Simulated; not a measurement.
# How long does r²SCAN take for InGe2F?

InGe2F has 4 atoms, and is taken here with a charge of +1 and with spin multiplicity 2. A run at the r²SCAN-D4/def2-SVP level (104 basis functions) needed 2.1 s, on 2 threads of an Intel Xeon 6975P-C (Granite Rapids).

Neighbour distances: Ge–Ge 2.42 Å, In–F 2.43 Å. No bond of normal length joins InF and Ge2, which come within 2.35 Å. Single points, run with an electronic-structure code. Settings: unrestricted. Hardware for each run: 2 threads of an Intel Xeon 6975P-C (Granite Rapids).

| Method | Basis | Energy (hartree) | Wall time | Notes |
| --- | --- | --- | --- | --- |
| r²SCAN-D4 | def2-SVP (104 functions) | −4443.17908 | 2.1 s | no search from other starts; core potential |
| HF | STO-3G (68 functions) | −9884.16214 | 6.6 s |  |

No ratio is drawn from the two times, since the runs differ in settings.

The r²SCAN-D4/def2-SVP run was launched with `dft run input.yaml --threads 2 --pin off --max-ram 4350MiB --events-out events.jsonl --progress --plain --runs-dir runs`.

Times are wall-clock times, each measured once on a shared host, where other jobs can slow it. The times of the program are those of a development build of December 2026. Unless noted, its times include a search for a lower state from other starts. The results hold for the settings shown, and need not be converged.
